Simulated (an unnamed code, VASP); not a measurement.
# The cost of calculations on Te

The system is a crystal of composition Te. A relaxation of cell and atoms at the r²SCAN level (4 atoms, 8×6×16 k mesh) took 45 min in VASP, with 4 MPI ranks on an Intel Xeon 6975P-C (Granite Rapids).

Starting cell: 4 atoms, space group P2_12_12, edges of 5.471, 8.369 and 3.080 Å, angles of 90°, 35.26 Å³ per atom. Relaxation of cell and atoms, computed with VASP 6.6.1. Settings: plane waves to 550 eV with PAW (Te); an 8×6×16 k mesh; no spin polarisation. r²SCAN took 45 min with 4 MPI ranks on an Intel Xeon 6975P-C (Granite Rapids). Result: relaxed volume 34.94 Å³/atom, no gap.

The time of r²SCAN includes a first relaxation with PBE, which took 28 min. A busy host probably lengthened the run of r²SCAN.

The starting cell is the same as at the start above. Relaxation of cell and atoms, computed with the unnamed code. Further output: fields on a grid. Settings: plane waves to 420 eV with PAW; an 8×6×14 k mesh; no spin polarisation; PBE. Result: relaxed volume 32.74 Å³/atom, no gap.

Each step of the r²SCAN run was launched with `mpirun -np 4 vasp_std > vasp.out`.

Times are wall-clock times, each measured once on a shared host, where other jobs can slow it. The results hold for the settings shown, and need not be converged.
